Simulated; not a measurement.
Au4Ag2: results and run times by method

Au4Ag2 has 6 atoms, and is taken here with a charge of +1 and with spin multiplicity 2. A run at the RPA@PBE/def2-TZVP level (240 basis functions) needed 38 s, on 4 threads of an Arm Neoverse V2, building on an earlier run. Every run below took under a minute.

Neighbour distances: Au–Au 2.64 to 2.82 Å, Au–Ag 2.72 to 2.81 Å. Single points, computed with an electronic-structure code. Settings: def2-TZVP (240 functions); unrestricted; no search from other starts; core potential; started from an earlier run. Each run used 4 threads of an Arm Neoverse V2.

Method      Energy (hartree)  Correlation energy (hartree)  Wall time  Notes
BLYP-D4     −836.75653        –                             12 s
PBE-D4      −837.06455        –                             13 s       also forces
r²SCAN-D4   −837.19468        –                             24 s
PBE0-D4     −836.82656        –                             21 s
r²SCANh-D4  −837.05852        –                             31 s
MP2         −834.00731        −2.68940                      24 s       no frozen orbitals
RPA@PBE     −834.57404        −3.41751                      38 s       no frozen orbitals

No ratio to PBE-D4 is drawn for the higher levels, since the runs differ in settings.

The RPA@PBE run was launched with:
    dft run in.yaml --threads 4 --pin off --events-out ev --progress --plain --max-ram 4787MiB

Times are wall-clock times, each measured once on a shared host, where other jobs can slow it. The program was a development build of December 2026, and later builds may differ in speed. The results hold for the settings shown, and need not be converged.
